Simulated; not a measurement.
# CHBN at 11 levels of theory: results, times and hardware

CHBN has 4 atoms, and is taken here with a charge of +1 and with spin multiplicity 3, which need not be its ground state. A run at the CCSD(T)/cc-pVDZ level (47 basis functions) needed 4.8 s, on 1 thread of an Arm Neoverse V1.

Neighbour distances: B–N 1.31 Å, B–C 1.41 Å, C–H 1.07 Å. Single points, computed with an electronic-structure code. Settings: cc-pVDZ (47 functions). Each one ran with 1 thread of an Arm Neoverse V1.

| Method | Energy (hartree) | Correlation energy (hartree) | Wall time | Notes |
| --- | --- | --- | --- | --- |
| PBE | −117.56762 | – | 7.0 s | unrestricted |
| r²SCAN | −117.65914 | – | 21 s | unrestricted; also forces |
| HF | −117.11120 | – | 1.9 s | unrestricted |
| B3LYP | −117.72895 | – | 6.5 s | unrestricted |
| HSE06 | −117.56926 | – | 8.0 s | unrestricted |
| r²SCANh | −117.65378 | – | 13 s | unrestricted |
| B2PLYP | −117.59998 | – | 7.5 s | 3 frozen orbitals; unrestricted |
| MP2 | −117.33408 | −0.22289 | 4.2 s | 3 frozen orbitals; unrestricted |
| RPA@PBE | −117.54930 | −0.51383 | 8.5 s | 3 frozen orbitals; unrestricted |
| SC-NEVPT2(10,10) | −117.37579 | – | 80 s | frozen core; restricted open-shell |
| CCSD(T) | −117.39857 | −0.28741 | 4.8 s | 3 frozen orbitals; unrestricted; no search from other starts; density fitting; also forces |

No ratio to PBE is drawn for the higher levels, because of different settings or searches for a lower state. ⟨S²⟩ of the unrestricted determinant reaches 2.85, against 2.00 for a pure spin state. The T1 diagnostic reaches 0.054, so coupled cluster is less dependable here than usual.

The CCSD(T) run was launched with `dft run in.yaml --threads 1 --pin off --events-out ev --progress --plain --max-ram 2393MiB`.

Each time is the wall time of a single run on a host shared with other jobs, which makes it rough. The times of the program are those of a development build of December 2026. Unless noted, its times include a search for a lower state from other starts. Results belong to these settings; their convergence is not shown here.
